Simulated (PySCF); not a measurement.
# Timings for C8H22N2Si: KT2 and PBE0

C8H22N2Si (SMILES CCN[Si](CC)(CC)NCC) has 33 atoms, and is taken here as neutral and with spin multiplicity 1. An NMR calculation at the PBE0/pcSseg-1 level (304 basis functions) needed 2.1 min in PySCF, on 2 threads of an Intel Xeon Platinum 8259CL (Cascade Lake).

Neighbour distances include: Si–N 1.73 to 1.74 Å, Si–C 1.89 Å, C–N 1.44 Å, C–C 1.52 to 1.53 Å. NMR calculations, run with PySCF 2.14.0 (with in-house routines). Settings: pcSseg-1 (304 functions); density fitting. Hardware for each run: 2 threads of an Intel Xeon Platinum 8259CL (Cascade Lake).

| Method | Mean C shielding (ppm) | Mean H shielding (ppm) | HOMO–LUMO gap (eV) | Wall time | Notes |
| --- | --- | --- | --- | --- | --- |
| KT2 | 162.3 | 30.02 | 5.18 | 2.2 min |  |
| PBE0 | 164.9 | 30.19 | 7.33 | 2.1 min | also field gradients and fields on a grid |

No cost ratio is given, since the runs differ in settings.

Times are wall-clock times, each measured once on a host shared with other jobs, which makes it rough. The results hold for the settings shown, and need not be converged.
